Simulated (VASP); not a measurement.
PbPBr: results and run times by method

The system is a crystal of composition PbPBr. A run at the r²SCAN level (6 atoms, 8×8×5 k mesh) finished in 7.3 min in VASP, with 1 MPI rank on an Intel Xeon. Every run below took under ten minutes.

Cell: 6 atoms, space group P4/nmm, edges of 4.305, 4.305 and 7.816 Å, angles of 90°, 24.14 Å³ per atom. Single points with forces and stress, run with VASP 6.6.1. Settings: no spin polarisation.

Method  Basis                      k mesh  Gap (eV)  Pressure (GPa)  Largest force (eV/Å)  Wall time  Hardware
PBE     PAW (Br, P, Pb_d), 520 eV  6×6×4   none      11.0            3.150                 89 s       1 MPI rank, Intel Xeon Platinum 8488C (Sapphire Rapids)
r²SCAN  PAW (Br, P, Pb_d), 550 eV  8×8×5   none      10.3            3.102                 7.3 min    1 MPI rank, Intel Xeon

No ratio is drawn from the two times, since the runs differ in hardware and settings. The forces show that the atoms are well away from equilibrium. The time of r²SCAN includes a first step with PBE, which took 1.8 min.

Each step of the r²SCAN run was launched with:
    mpirun -np 1 vasp_std > vasp.out

Each time is the wall time of a single run on a host shared with other jobs, which makes it rough. Results belong to these settings; their convergence is not shown here.
